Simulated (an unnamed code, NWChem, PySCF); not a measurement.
# The cost of calculations on C3H3FO

C3H3FO (SMILES O=CC=CF) has 8 atoms, and is taken here as neutral and with spin multiplicity 1. A run at the CCSD(T)/def2-SVP level (85 basis functions) needed 3.3 s in the unnamed code, on 2 threads of an Intel Xeon 6975P-C (Granite Rapids).

Neighbour distances: C–F 1.33 Å, C–O 1.20 Å, C–C 1.33 to 1.47 Å, C–H 1.08 to 1.11 Å. NMR calculations with field gradients, run with PySCF 2.14.0 (with in-house routines). Settings: density fitting. Hardware for each run: 1 thread of an Arm Neoverse V2.

| Method | Basis | Mean C shielding (ppm) | Mean H shielding (ppm) | HOMO–LUMO gap (eV) | Notes |
| --- | --- | --- | --- | --- | --- |
| BP86 | aug-cc-pVDZ (142 functions) | 40.6 | 23.32 | 3.09 | continuum solvent, cyclohexane; also a triplet excitation |
| PBE0 | pcSseg-1 (100 functions) | 25.3 | 23.72 | 5.76 |  |

Another geometry was used too. Neighbour distances: C–F 1.32 Å, C–O 1.21 Å, C–C 1.34 to 1.47 Å, C–H 1.09 to 1.12 Å. Single points, run with the unnamed code. Each run used 2 threads of an Intel Xeon 6975P-C (Granite Rapids).

| Method | Basis | Energy (hartree) | Correlation energy (hartree) | Wall time | Notes |
| --- | --- | --- | --- | --- | --- |
| MP2 | def2-TZVPP (197 functions) | −290.67823 | −0.94460 | 2.5 s | 5 frozen orbitals |
| CCSD(T) | def2-SVP (85 functions) | −290.18805 | −0.80393 | 3.3 s | 5 frozen orbitals |

No ratio is drawn from the two times, since the runs differ in settings.

Neighbour distances: C–F 1.33 Å, C–O 1.20 Å, C–C 1.33 to 1.47 Å, C–H 1.08 to 1.11 Å. Single points with forces, computed with NWChem 7.3.0. Settings: 6-31G (51 functions). Each one ran with 1 thread of an AMD EPYC 7R43 (Zen 3).

| Method | Energy (hartree) | HOMO–LUMO gap (eV) | Dipole (D) |
| --- | --- | --- | --- |
| SVWN5 | −288.82343 | 2.94 | 1.85 |
| B3LYP | −291.06151 | – | 1.80 |

Another geometry was used too. Neighbour distances: C–F 1.33 Å, C–O 1.20 Å, C–C 1.33 to 1.46 Å, C–H 1.08 to 1.11 Å. Single point, computed with the unnamed code. Settings: def2-SVP (85 functions); no search from other starts. r²SCAN-D4 took 0.64 s on 2 threads of an Intel Xeon 6975P-C (Granite Rapids). Result: energy −290.77729 hartree.

The CCSD(T)/def2-SVP run was launched with `dft run input.yaml --threads 2 --pin off --max-ram 4350MiB --events-out events.jsonl --progress --plain --runs-dir runs`.

Each time is the wall time of a single run on a host shared with other jobs, which makes it rough. The times of the unnamed code are those of a development build of December 2026. Unless noted, its times include a search for a lower state from other starts. Results belong to these settings; their convergence is not shown here.
